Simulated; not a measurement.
# What r²SCAN and CCSD(T) cost for C2H3ClF2Zn

C2H3ClF2Zn (SMILES C[C](F)(F)[Zn][Cl]) has 9 atoms, and is taken here as neutral and with spin multiplicity 1. A run at the CCSD(T)/def2-SVP level (120 basis functions) finished in 47 s, on 2 threads of an AMD EPYC 7R43 (Zen 3). Every run below took under a minute.

Neighbour distances include: Zn–Cl 2.12 Å, Zn–C 2.00 Å, C–F 1.38 Å, C–C 1.51 Å. Single points, run with an electronic-structure code. Each one ran with 2 threads of an AMD EPYC 7R43 (Zen 3).
- MP2 (def2-TZVPP, 272 functions; 14 frozen orbitals): 16 s; energy −2515.69240 hartree, correlation energy −1.85293 hartree
- CCSD(T) (def2-SVP, 120 functions; 14 frozen orbitals): 47 s; energy −2514.27955 hartree, correlation energy −1.18267 hartree

No ratio is drawn from the two times, since the runs differ in settings.

Another geometry was used too. Neighbour distances include: Zn–Cl 2.12 Å, Zn–C 2.07 Å, C–F 1.37 Å, C–C 1.51 Å. Single point, computed with an electronic-structure code. Settings: def2-SVP (120 functions); no search from other starts. r²SCAN-D4 took 4.2 s on 2 threads of an AMD EPYC 7R43 (Zen 3). Result: energy −2516.54306 hartree, HOMO–LUMO gap 3.88 eV.

The CCSD(T)/def2-SVP run was launched with `dft run input.yaml --threads 2 --pin off --max-ram 4350MiB --events-out events.jsonl --progress --plain --runs-dir runs`.

Each time is the wall time of a single run on a host shared with other jobs, which makes it rough. The times of the program are those of a development build of December 2026. Unless noted, its times include a search for a lower state from other starts. Results belong to these settings; their convergence is not shown here.
